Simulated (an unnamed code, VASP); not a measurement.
# The cost of calculations on Ta4N4

The system is a slab of composition Ta4N4. A relaxation of the atoms at the r²SCAN level (8 atoms, 12×12×1 k mesh) needed 99 s in the unnamed code, on 4 threads of an Intel Xeon Platinum 8375C (Ice Lake).

Starting cell: 8 atoms, edges of 3.109, 3.109 and 20.594 Å, angles of 90°. Relaxation of the atoms, computed with the unnamed code. Further output: fields on a grid. Settings: plane waves to 500 eV with PAW (an earlier set); a 12×12×1 k mesh; no spin polarisation. r²SCAN took 99 s on 4 threads of an Intel Xeon Platinum 8375C (Ice Lake). Result: no gap.

Another structure of this composition, at the start: 8 atoms, edges of 2.924, 2.924 and 25.048 Å, angles of 90°, 90° and 120°. Relaxation of the atoms, computed with VASP 6.6.1. Settings: plane waves to 520 eV with PAW (N, Ta_pv); a 12×12×1 k mesh; no spin polarisation; PBEsol. Result: no gap.

A busy host probably lengthened the run of PBEsol.

The r²SCAN run was launched with `dft run input.yaml --threads 4 --pin off --max-ram 10240MiB --backend cpu --events-out ev --progress --plain --runs-dir out`.

Each time is the wall time of a single run on a shared host, where other jobs can slow it. The unnamed code was a development build of December 2026, and later builds may differ in speed. The results hold for the settings shown, and need not be converged.
